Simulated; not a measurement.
# What PBEsol and r²SCAN cost for MgLa2Se4

The system is a crystal of composition MgLa2Se4. A relaxation of cell and atoms at the r²SCAN+rVV10 level (7 atoms, 6×6×6 k mesh) finished in 2.4 min, on 4 threads of an Arm Neoverse V2. Every run below took under five minutes.

Starting cell: 7 atoms, space group R-3m, edges of 13.062 Å, angles of 18.8°, 28.89 Å³ per atom. Relaxation of cell and atoms, computed with an electronic-structure code. Further output: fields on a grid. Settings: plane waves to 500 eV with PAW; a 6×6×6 k mesh; no spin polarisation. r²SCAN+rVV10 took 2.4 min on 4 threads of an Arm Neoverse V2. Result: relaxed volume 29.29 Å³/atom, gap 2.41 eV.

Starting cell: 7 atoms, space group R-3m, edges of 13.420 Å, angles of 17.5°, 27.25 Å³ per atom. Relaxation of cell and atoms, computed with an electronic-structure code. Settings: plane waves to 420 eV with PAW; a 6×6×6 k mesh; no spin polarisation. PBEsol took 29 s on 4 threads of an Arm Neoverse V2. Result: relaxed volume 28.89 Å³/atom, gap 1.99 eV.

The r²SCAN+rVV10 run was launched with `dft run input.yaml --threads 4 --pin off --max-ram 4608MiB --backend cpu --events-out ev --progress --plain --runs-dir out`.

Each time is the wall time of a single run on a host shared with other jobs, which makes it rough. The program was a development build of December 2026, and later builds may differ in speed. Gaps are read on the k mesh, which can miss the band edges. The results hold for the settings shown, and need not be converged.
